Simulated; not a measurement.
# What LDA and CCSD(T) cost for C2H7BFN

C2H7BFN (SMILES CC(F)BN) has 12 atoms, and is taken here as neutral and with spin multiplicity 1. A run at the CCSD(T)/def2-TZVPP level (253 basis functions) took 4.2 min, on 4 threads of an Arm Neoverse N1.

Neighbour distances include: C–F 1.40 Å, C–C 1.52 Å, B–N 1.39 Å, B–C 1.58 Å. Single points, computed with an electronic-structure code. Each run used 4 threads of an Arm Neoverse N1.

| Method | Basis | Energy (hartree) | Correlation energy (hartree) | HOMO–LUMO gap (eV) | Dipole (D) | Wall time | Notes |
| --- | --- | --- | --- | --- | --- | --- | --- |
| LDA | def2-TZVPP (253 functions) | −257.88760 | – | 5.65 | – | 1.9 s |  |
| BLYP-D4 | def2-TZVPP (253 functions) | −259.94697 | – | 5.89 | – | 3.1 s |  |
| B97M-V | def2-TZVPP (253 functions) | −259.98370 | – | 6.58 | – | 14 s |  |
| r²SCAN-D4 | def2-TZVPP (253 functions) | −259.87837 | – | 6.49 | 3.44 | 7.0 s | also forces |
| BHLYP-D4 | def2-TZVPP (253 functions) | −259.89536 | – | 10.83 | – | 4.1 s |  |
| HSE06-D4 | def2-TZVPP (253 functions) | −259.71486 | – | 7.57 | – | 4.3 s |  |
| PBE0-D4 | def2-TZVPP (253 functions) | −259.72912 | – | 8.36 | – | 3.9 s |  |
| PBE-QIDH | def2-TZVPP (253 functions) | −259.68892 | – | – | – | 8.0 s | 5 frozen orbitals |
| MP2 | def2-TZVP (197 functions) | −259.51122 | −0.98164 | – | – | 2.8 s | no frozen orbitals |
| RPA@PBE | def2-TZVPP (253 functions) | −259.96112 | −1.47990 | – | – | 8.5 s | 5 frozen orbitals |
| CCSD(T) | def2-TZVPP (253 functions) | −259.51663 | −0.98379 | – | – | 4.2 min | 5 frozen orbitals |

With matching settings and hardware, PBE-QIDH/def2-TZVPP took about 4.3 times as long as LDA/def2-TZVPP, RPA@PBE/def2-TZVPP about 4.6 times and CCSD(T)/def2-TZVPP about 130 times. No ratio to LDA/def2-TZVPP is drawn for r²SCAN-D4/def2-TZVPP or MP2/def2-TZVP, since the runs differ in settings.

The CCSD(T)/def2-TZVPP run was launched with `dft run in.yaml --threads 4 --pin off --events-out ev --progress --plain --max-ram 10444MiB`.

Each time is the wall time of a single run on a shared host, where other jobs can slow it. The program was a development build of December 2026, and later builds may differ in speed. Unless noted, its times include a search for a lower state from other starts. Results belong to these settings; their convergence is not shown here.
